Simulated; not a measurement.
# The cost of calculations on Ba2H3I

The system is a crystal of composition Ba2H3I. A relaxation of cell and atoms at the r²SCAN+rVV10 level (6 atoms, 6×6×4 k mesh) needed 48 s, on 2 threads of an Arm Neoverse V2.

Starting cell: 6 atoms, space group P-6m2, edges of 4.539, 4.539 and 7.459 Å, angles of 90°, 90° and 120°, 22.18 Å³ per atom. Relaxation of cell and atoms, computed with an electronic-structure code. Settings: plane waves to 500 eV with PAW; a 6×6×4 k mesh; no spin polarisation. r²SCAN+rVV10 took 48 s on 2 threads of an Arm Neoverse V2. Result: relaxed volume 23.32 Å³/atom, gap 0.34 eV.

Starting cell: 6 atoms, space group P1, edges of 4.510, 4.535 and 7.605 Å, angles of 90.6°, 89.4° and 119.4°, 22.58 Å³ per atom. Relaxation of cell and atoms, computed with an electronic-structure code. Settings: plane waves to 420 eV with PAW; a 6×6×2 k mesh; no spin polarisation. PBEsol took 3.5 min on 2 threads of an Arm Neoverse V2. Result: relaxed volume 22.65 Å³/atom, gap 1.85 eV.

The r²SCAN+rVV10 run was launched with `dft run input.yaml --threads 2 --pin off --max-ram 2211MiB --backend cpu --events-out ev --progress --plain --runs-dir out`.

Times are wall-clock times, each measured once on a shared host, where other jobs can slow it. The times of the program are those of a development build of December 2026. Gaps are read on the k mesh, which can miss the band edges. The results hold for the settings shown, and need not be converged.
